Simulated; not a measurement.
# C2H8CaSi: results and run times by method

C2H8CaSi has 12 atoms, and is taken here as neutral and with spin multiplicity 1. A run at the r²SCAN-D4/def2-SVP level (110 basis functions) finished in 2.9 s, on 2 threads of an Arm Neoverse V2.

Neighbour distances include: Si–C 1.91 Å, C–C 1.52 Å, Ca–H 2.02 Å, Si–H 1.46 Å. No bond of normal length joins C2H7Si and CaH, which come within 2.01 Å. Single points, run with an electronic-structure code. Each run used 2 threads of an Arm Neoverse V2.

| Method | Basis | Energy (hartree) | Wall time | Notes |
| --- | --- | --- | --- | --- |
| r²SCAN-D4 | def2-SVP (110 functions) | −1047.65587 | 2.9 s | no search from other starts |
| HF | STO-3G (40 functions) | −1034.93419 | 0.18 s |  |

No cost ratio is given, since the runs differ in settings.

The r²SCAN-D4/def2-SVP run was launched with `dft run input.yaml --threads 2 --pin off --max-ram 4350MiB --events-out events.jsonl --progress --plain --runs-dir runs`.

Each time is the wall time of a single run on a host shared with other jobs, which makes it rough. The program was a development build of December 2026, and later builds may differ in speed. Unless noted, its times include a search for a lower state from other starts. The results hold for the settings shown, and need not be converged.
